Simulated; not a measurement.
# What HF and r²SCAN cost for C3H7CdCl

C3H7CdCl has 12 atoms, and is taken here as neutral and with spin multiplicity 3, which need not be its ground state. A run at the r²SCAN-D4/def2-SVP level (126 basis functions) took 6.9 s, on 2 threads of an Arm Neoverse V1. Every run below took under ten seconds.

Neighbour distances: Cd–Cl 2.48 Å, C–C 1.48 to 1.49 Å, C–H 1.08 to 1.11 Å. No bond of normal length joins C3H7 and CdCl, which come within 2.82 Å. Single points, run with an electronic-structure code. Settings: unrestricted. Each one ran with 2 threads of an Arm Neoverse V1.
- r²SCAN-D4 (def2-SVP, 126 functions; no search from other starts; core potential): 6.9 s; energy −746.14842 hartree
- HF (STO-3G, 58 functions): 0.97 s; energy −5982.46123 hartree

No cost ratio is given, since the runs differ in settings.

The r²SCAN-D4/def2-SVP run was launched with `dft run input.yaml --threads 2 --pin off --max-ram 6090MiB --events-out events.jsonl --progress --plain --runs-dir runs`.

Times are wall-clock times, each measured once on a host shared with other jobs, which makes it rough. The times of the program are those of a development build of December 2026. Unless noted, its times include a search for a lower state from other starts. The results hold for the settings shown, and need not be converged.
